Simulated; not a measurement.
Timings for CH7BSi: PBE, CCSD(T) and more

CH7BSi has 10 atoms, and is taken here with a charge of +1 and with spin multiplicity 2. A run at the CCSD(T)/def2-TZVPP level (202 basis functions) finished in 5.5 min, on 4 threads of an AMD EPYC 9B14, building on an earlier run. Every run below took under ten minutes.

Neighbour distances include: Si–C 1.90 Å, B–C 1.53 Å, Si–H 1.49 Å, C–H 1.09 Å. Single points, run with an electronic-structure code. Settings: unrestricted. Each run used 2 threads of an Arm Neoverse V1.

Method     Basis                       Energy (hartree)  Correlation energy (hartree)  Wall time  Notes
PBE-D4     def2-TZVPP (202 functions)  −356.00893        –                             24 s
r²SCAN-D4  def2-TZVPP (202 functions)  −356.19064        –                             32 s
B3LYP-D4   def2-TZVPP (202 functions)  −356.30303        –                             28 s
PBE0-D4    def2-TZVPP (202 functions)  −356.04581        –                             22 s
ωB97M-V    def2-TZVPP (202 functions)  −356.17548        –                             53 s
B2PLYP     def2-TZVPP (202 functions)  −356.06179        –                             20 s       7 frozen orbitals
MP2        def2-TZVPP (202 functions)  −355.56911        −0.36871                      17 s       7 frozen orbitals
MP2        def2-QZVPP (394 functions)  −355.60619        −0.39286                      1.9 min    7 frozen orbitals

No ratio to PBE-D4/def2-TZVPP is drawn for the higher levels, because of different settings or searches for a lower state.

Neighbour distances include: Si–C 1.90 Å, B–C 1.53 Å, Si–H 1.49 Å, C–H 1.09 Å. Single points, computed with an electronic-structure code. Settings: unrestricted; no search from other starts; started from an earlier run. Each one ran with 4 threads of an AMD EPYC 9B14.

Method   Basis                       Energy (hartree)  Correlation energy (hartree)  Wall time  Notes
PBE-D4   def2-TZVP (141 functions)   −356.00719        –                             1.7 s
CCSD(T)  def2-TZVPP (202 functions)  −355.63996        −0.43966                      5.5 min    7 frozen orbitals

No cost ratio is given, since the runs differ in settings.

The CCSD(T)/def2-TZVPP run was launched with:
    dft run in.yaml --threads 4 --pin off --events-out ev --progress --plain --max-ram 3916MiB

Each time is the wall time of a single run on a host shared with other jobs, which makes it rough. The times of the program are those of a development build of December 2026. Unless noted, its times include a search for a lower state from other starts. Results belong to these settings; their convergence is not shown here.
